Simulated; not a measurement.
# What PBEsol and r²SCAN cost for VP2

The system is a crystal of composition VP2. A relaxation of cell and atoms at the r²SCAN level (6 atoms, 10×10×10 k mesh) finished in 53 s, on 1 thread of an Intel Xeon 6975P-C (Granite Rapids). Every run below took under a minute.

Starting cell: 6 atoms, space group I4/mcm, edges of 4.717 Å, angles of 107.9°, 107.9° and 112.7°, 13.43 Å³ per atom. Relaxation of cell and atoms, run with an electronic-structure code. Settings: plane waves to 500 eV with PAW; a 10×10×10 k mesh; no spin polarisation. r²SCAN took 53 s on 1 thread of an Intel Xeon 6975P-C (Granite Rapids). Result: relaxed volume 13.46 Å³/atom, no gap.

Starting cell: 6 atoms, space group I4/mcm, edges of 4.818 Å, angles of 105.3°, 105.3° and 118.2°, 14.09 Å³ per atom. Relaxation of cell and atoms, computed with an electronic-structure code. Settings: plane waves to 420 eV with PAW; a 6×6×6 k mesh; no spin polarisation. PBEsol took 26 s on 1 thread of an Arm Neoverse V2. Result: relaxed volume 13.00 Å³/atom, no gap.

The r²SCAN run was launched with `dft run input.yaml --threads 1 --pin off --max-ram 2560MiB --backend cpu --events-out ev --progress --plain --runs-dir out`.

Each time is the wall time of a single run on a shared host, where other jobs can slow it. The times of the program are those of a development build of December 2026. Results belong to these settings; their convergence is not shown here.
